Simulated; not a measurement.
# CH4AlBSi at 6 levels of theory: results, times and hardware

CH4AlBSi has 8 atoms, and is taken here as neutral and with spin multiplicity 1. A run at the CCSD(T)/def2-TZVPP level (202 basis functions) took 23 s, on 2 threads of an Intel Xeon 6975P-C (Granite Rapids).

Neighbour distances include: Si–C 1.68 Å, Al–B 2.08 Å, B–C 1.36 Å, Si–H 1.48 Å. Single points, run with an electronic-structure code. Settings: def2-TZVPP (202 functions). Hardware for each run: 2 threads of an Intel Xeon 6975P-C (Granite Rapids).

| Method | Energy (hartree) | Correlation energy (hartree) | HOMO–LUMO gap (eV) | Wall time | Notes |
| --- | --- | --- | --- | --- | --- |
| PBE-D4 | −596.81425 | – | – | 1.8 s |  |
| r²SCAN-D4 | −597.09729 | – | – | 3.0 s |  |
| B3LYP-D4 | −597.26105 | – | – | 2.4 s |  |
| PBE0-D4 | −596.86994 | – | 3.97 | 2.4 s |  |
| ωB97M-V | −597.11863 | – | – | 6.0 s |  |
| CCSD(T) | −596.14922 | −0.50135 | – | 23 s | 12 frozen orbitals |

With matching settings and hardware, r²SCAN-D4 took about 1.7 times as long as PBE-D4, ωB97M-V about 3.3 times and CCSD(T) about 12 times.

The CCSD(T) run was launched with `dft run in.yaml --threads 2 --pin off --events-out ev --progress --plain --max-ram 4352MiB`.

Each time is the wall time of a single run on a shared host, where other jobs can slow it. The times of the program are those of a development build of December 2026. Unless noted, its times include a search for a lower state from other starts. The results hold for the settings shown, and need not be converged.
